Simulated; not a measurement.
# The cost of calculations on C2H8B6

C2H8B6 has 16 atoms, and is taken here with a charge of −1 and with spin multiplicity 2. A run at the PBE0-D4/def2-TZVPD level (368 basis functions) finished in 63 s, on 4 threads of an Intel Xeon at 2.5 GHz. Every run below took under five minutes.

Neighbour distances include: C–C 1.45 Å, B–C 1.59 to 1.73 Å, B–B 1.63 to 1.92 Å, C–H 1.10 Å. Single points, computed with an electronic-structure code. Settings: def2-TZVPD (368 functions); unrestricted; no search from other starts. Each one ran with 4 threads of an Intel Xeon at 2.5 GHz.
- PBE-D4 (started from an earlier run): 34 s; energy −229.89973 hartree
- LC-ωPBE (started from an earlier run): 47 s; energy −230.06442 hartree
- PBE0-D4: 63 s; energy −229.95219 hartree

No ratio to PBE-D4 is drawn for LC-ωPBE or PBE0-D4, because of different settings or a start from an earlier run. The highest filled level lies above zero in at least one run, where the extra charge is then held only by the finite basis.

The PBE0-D4 run was launched with `dft run in.yaml --threads 4 --pin off --events-out ev --progress --plain --max-ram 4787MiB`.

Each time is the wall time of a single run on a shared host, where other jobs can slow it. The program was a development build of December 2026, and later builds may differ in speed. The results hold for the settings shown, and need not be converged.
